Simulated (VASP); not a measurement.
What PBE and r²SCAN cost for B3SiBi

The system is a periodic cell of composition B3SiBi. A run at the r²SCAN level (5 atoms, 2×2×2 shifted k mesh) needed 32 s in VASP, with 1 MPI rank on an Intel Xeon Platinum 8375C (Ice Lake). Every run below took under a minute.

Cell: 5 atoms, edges of 4.403, 4.308 and 4.358 Å, angles of 87.3°, 89.4° and 87.5°, 16.50 Å³ per atom. Single points with forces and stress, computed with VASP 6.6.1. Settings: a 2×2×2 shifted k mesh; no spin polarisation.

Method  Basis                      Gap (eV)  Pressure (GPa)  Largest force (eV/Å)  Wall time  Hardware
PBE     PAW (B, Bi_d, Si), 500 eV  0.34      −11.6           0.437                 7.9 s      1 MPI rank, AMD EPYC 7R13 (Zen 3)
r²SCAN  PAW (B, Bi_d, Si), 550 eV  0.40      −12.1           0.520                 32 s       1 MPI rank, Intel Xeon Platinum 8375C (Ice Lake)

No cost ratio is given, since the runs differ in hardware and settings. The time of r²SCAN includes a first step with PBE, which took 9.0 s.

Each step of the r²SCAN run was launched with:
    mpirun -np 1 vasp_std > vasp.out

Each time is the wall time of a single run on a host shared with other jobs, which makes it rough. Gaps are read on the k mesh, which can miss the band edges. The 2×2×2 mesh is coarse, and a denser one would cost more. The results hold for the settings shown, and need not be converged.
